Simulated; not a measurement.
LiMg: results and run times by method

LiMg has 2 atoms, and is taken here with a charge of −1 and with spin multiplicity 3, which need not be its ground state. A run at the full CI/aug-cc-pVTZ level (96 basis functions) took 4.9 min, on 1 thread of an Arm Neoverse V1. Every run below took under ten minutes.

Neighbour distances: Li–Mg 2.94 Å. The geometry need not be a minimum. Single points, computed with an electronic-structure code.

Method           Basis                        Energy (hartree)  Correlation energy (hartree)  Wall time  Hardware                   Notes
PBE              aug-cc-pVTZ (96 functions)   −207.43328        –                             21 s       1 thread, Arm Neoverse V1  unrestricted
r²SCAN           aug-cc-pVTZ (96 functions)   −207.54393        –                             60 s       1 thread, Arm Neoverse V1  unrestricted; also forces
HF               aug-cc-pVTZ (96 functions)   −207.04577        –                             5.5 s      1 thread, Arm Neoverse V1  unrestricted
B3LYP            aug-cc-pVTZ (96 functions)   −207.60414        –                             37 s       1 thread, Arm Neoverse V1  unrestricted
r²SCAN0          aug-cc-pVTZ (96 functions)   −207.53808        –                             59 s       1 thread, Arm Neoverse V1  unrestricted
r²SCANh          aug-cc-pVTZ (96 functions)   −207.54152        –                             52 s       1 thread, Arm Neoverse V1  unrestricted
B2PLYP           aug-cc-pVTZ (96 functions)   −207.44064        –                             64 s       1 thread, Arm Neoverse V1  6 frozen orbitals; unrestricted
MP2              STO-3G (14 functions)        −204.29299        −0.03888                      0.21 s     1 thread, Arm Neoverse V1  1 frozen orbital; unrestricted; also forces
RPA@PBE          aug-cc-pVTZ (96 functions)   −207.15269        −0.12106                      35 s       1 thread, Arm Neoverse V1  6 frozen orbitals; unrestricted
SC-NEVPT2(4,10)  def2-SVPD (33 functions)     −206.99965        –                             9.5 s      1 thread, Arm Neoverse V2  frozen core; restricted open-shell; density fitting; also forces
CCSD(T)          x2c-TZVPPall (51 functions)  −207.58418        −0.26060                      1.7 s      1 thread, Arm Neoverse V1  1 frozen orbital; restricted open-shell; no search from other starts
CCSDT            6-31++G** (42 functions)     −207.07061        −0.05180                      2.7 s      1 thread, Arm Neoverse V1  6 frozen orbitals; restricted open-shell; no search from other starts
full CI          aug-cc-pVTZ (96 functions)   −207.09723        –                             4.9 min    1 thread, Arm Neoverse V1  6 frozen orbitals; restricted open-shell

No ratio to PBE/aug-cc-pVTZ is drawn for the higher levels, because of different hardware or settings or searches for a lower state. The highest filled level lies above zero in at least one run, where the extra charge is then held only by the finite basis. The T1 diagnostic reaches 0.055, so coupled cluster is less dependable here than usual.

The full CI/aug-cc-pVTZ run was launched with:
    dft run in.yaml --threads 1 --pin off --events-out ev --progress --plain --max-ram 2393MiB

Each time is the wall time of a single run on a shared host, where other jobs can slow it. The program was a development build of December 2026, and later builds may differ in speed. Unless noted, its times include a search for a lower state from other starts. The results hold for the settings shown, and need not be converged.
